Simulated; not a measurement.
# C8H18: results and run times by method

C8H18 has 26 atoms, and is taken here with a charge of +1 and with spin multiplicity 2. A run at the MP2/ANO-RCC-VDZP level (202 basis functions) finished in 3.4 min, on 1 thread of an Arm Neoverse V1.

Neighbour distances: C–C 1.53 to 1.57 Å, C–H 1.09 Å. Single points, run with an electronic-structure code. Settings: unrestricted. Hardware for each run: 1 thread of an Arm Neoverse V1.

| Method | Basis | Energy (hartree) | Correlation energy (hartree) | Wall time | Notes |
| --- | --- | --- | --- | --- | --- |
| BLYP | 3-21G (108 functions) | −313.41413 | – | 2.6 min |  |
| MP2 | ANO-RCC-VDZP (202 functions) | −314.47497 | −1.19049 | 3.4 min | 8 frozen orbitals; also forces |

No ratio is drawn from the two times, since the runs differ in settings.

The MP2/ANO-RCC-VDZP run was launched with `dft run in.yaml --threads 1 --pin off --max-ram 2610MiB --events-out events.jsonl --progress --plain --runs-dir runs`.

Each time is the wall time of a single run on a host shared with other jobs, which makes it rough. The times of the program are those of a development build of December 2026. Unless noted, its times include a search for a lower state from other starts. Results belong to these settings; their convergence is not shown here.
